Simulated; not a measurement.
# C2H4InO: results and run times by method

C2H4InO has 8 atoms, and is taken here as neutral and with spin multiplicity 2. A run at the MP2/def2-SVP level (88 basis functions) needed 1.8 s, on 1 thread of an Arm Neoverse V2.

Neighbour distances include: In–C 2.24 Å, C–O 1.19 Å, C–C 1.47 Å, In–H 1.73 Å. Single points, computed with an electronic-structure code. Settings: def2-SVP (88 functions); unrestricted; core potential. Each one ran with 1 thread of an Arm Neoverse V2.

| Method | Energy (hartree) | Correlation energy (hartree) | Wall time | Notes |
| --- | --- | --- | --- | --- |
| PBE | −343.58422 | – | 3.9 s |  |
| r²SCAN | −343.74969 | – | 8.1 s |  |
| HF | −341.93526 | – | 1.5 s |  |
| B3LYP | −343.83458 | – | 4.8 s |  |
| ωB97M-V | −343.64436 | – | 19 s |  |
| MP2 | −342.45642 | −0.52116 | 1.8 s | 7 frozen orbitals |

No ratio to PBE is drawn for the higher levels, because of searches for a lower state.

The MP2 run was launched with `dft run molecule.yaml --threads 1 --pin off --max-ram 3480MiB --events-out events.jsonl --progress --plain --runs-dir runs`.

Each time is the wall time of a single run on a shared host, where other jobs can slow it. The program was a development build of December 2026, and later builds may differ in speed. Unless noted, its times include a search for a lower state from other starts. The results hold for the settings shown, and need not be converged.
